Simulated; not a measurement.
# What PBE and r²SCAN cost for Ba2Hg

The system is a crystal of composition Ba2Hg. A run at the r²SCAN level (6 atoms, 6×6×6 k mesh) finished in 31 s, on 1 thread of an Intel Xeon Gold 6455B (Sapphire Rapids). Every run below took under five minutes.

Cell: 6 atoms, space group I4/mcm, edges of 7.119 Å, angles of 107.9°, 107.9° and 112.7°, 46.19 Å³ per atom. Single points with forces and stress, run with an electronic-structure code. Settings: a 6×6×6 k mesh; no spin polarisation. Hardware for each run: 1 thread of an Intel Xeon Gold 6455B (Sapphire Rapids).
- PBE (plane waves to 420 eV with PAW; also bands on a path, DOS, Bader charges, populations and fields on a grid): 83 s; no gap, pressure 0.0 GPa, largest force 0.007 eV/Å
- r²SCAN (plane waves to 500 eV with PAW): 31 s; no gap, pressure −0.3 GPa, largest force 0.113 eV/Å

No cost ratio is given, since the runs differ in settings.

The r²SCAN run was launched with `dft run input.yaml --threads 1 --pin off --max-ram 2560MiB --backend cpu --events-out ev --progress --plain --runs-dir out`.

Times are wall-clock times, each measured once on a host shared with other jobs, which makes it rough. The times of the program are those of a development build of December 2026. Results belong to these settings; their convergence is not shown here.
